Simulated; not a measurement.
# The cost of calculations on AlSO

AlSO has 3 atoms, and is taken here with a charge of +1 and with spin multiplicity 1. A run at the CCSD(T)/def2-QZVPP level (197 basis functions) took 81 s, on 1 thread of an Arm Neoverse V1. Every run below took under five minutes.

Neighbour distances: S–O 1.60 Å, Al–O 1.72 Å. Single points, run with an electronic-structure code.

| Method | Basis | Energy (hartree) | Correlation energy (hartree) | Wall time | Hardware | Notes |
| --- | --- | --- | --- | --- | --- | --- |
| PBE | cc-pVDZ (50 functions) | −715.13240 | – | 11 s | 1 thread, Intel Xeon Platinum 8581C (Emerald Rapids) | unrestricted |
| revPBE | cc-pVDZ (50 functions) | −715.36749 | – | 11 s | 1 thread, Intel Xeon Platinum 8581C (Emerald Rapids) | unrestricted |
| r²SCAN | cc-pVDZ (50 functions) | −715.41313 | – | 22 s | 1 thread, Intel Xeon Platinum 8581C (Emerald Rapids) | unrestricted |
| HF | cc-pVDZ (50 functions) | −714.01363 | – | 2.7 s | 1 thread, Intel Xeon Platinum 8581C (Emerald Rapids) | unrestricted |
| B3LYP | cc-pVDZ (50 functions) | −715.54585 | – | 14 s | 1 thread, Intel Xeon Platinum 8581C (Emerald Rapids) | unrestricted |
| PBE0 | cc-pVDZ (50 functions) | −715.17222 | – | 15 s | 1 thread, Intel Xeon Platinum 8581C (Emerald Rapids) | unrestricted |
| ωB97M-V | cc-pVDZ (50 functions) | −715.45904 | – | 37 s | 1 thread, Intel Xeon Platinum 8581C (Emerald Rapids) | unrestricted |
| B2PLYP | cc-pVDZ (50 functions) | −715.19743 | – | 14 s | 1 thread, Intel Xeon Platinum 8581C (Emerald Rapids) | 11 frozen orbitals; unrestricted |
| MP2 | cc-pVDZ (50 functions) | −714.33260 | −0.31897 | 4.3 s | 1 thread, Intel Xeon Platinum 8581C (Emerald Rapids) | 11 frozen orbitals; unrestricted; also forces |
| RPA@PBE | cc-pVDZ (50 functions) | −714.52534 | −0.55764 | 14 s | 1 thread, Intel Xeon Platinum 8581C (Emerald Rapids) | 11 frozen orbitals; unrestricted |
| CCSD(T) | cc-pVDZ (50 functions) | −714.34603 | −0.38773 | 2.0 s | 1 thread, Intel Xeon Platinum 8581C (Emerald Rapids) | 11 frozen orbitals |
| CCSD(T) | def2-QZVPP (197 functions) | −714.54829 | −0.51620 | 81 s | 1 thread, Arm Neoverse V1 | 11 frozen orbitals |

No ratio to PBE/cc-pVDZ is drawn for the higher levels, because of different hardware or settings or searches for a lower state. ⟨S²⟩ of the unrestricted determinant reaches 1.02, against 0.00 for a pure spin state.

The CCSD(T)/def2-QZVPP run was launched with `dft run in.yaml --threads 1 --pin off --events-out ev --progress --plain --max-ram 2393MiB`.

Times are wall-clock times, each measured once on a host shared with other jobs, which makes it rough. The program was a development build of December 2026, and later builds may differ in speed. Unless noted, its times include a search for a lower state from other starts. Results belong to these settings; their convergence is not shown here.
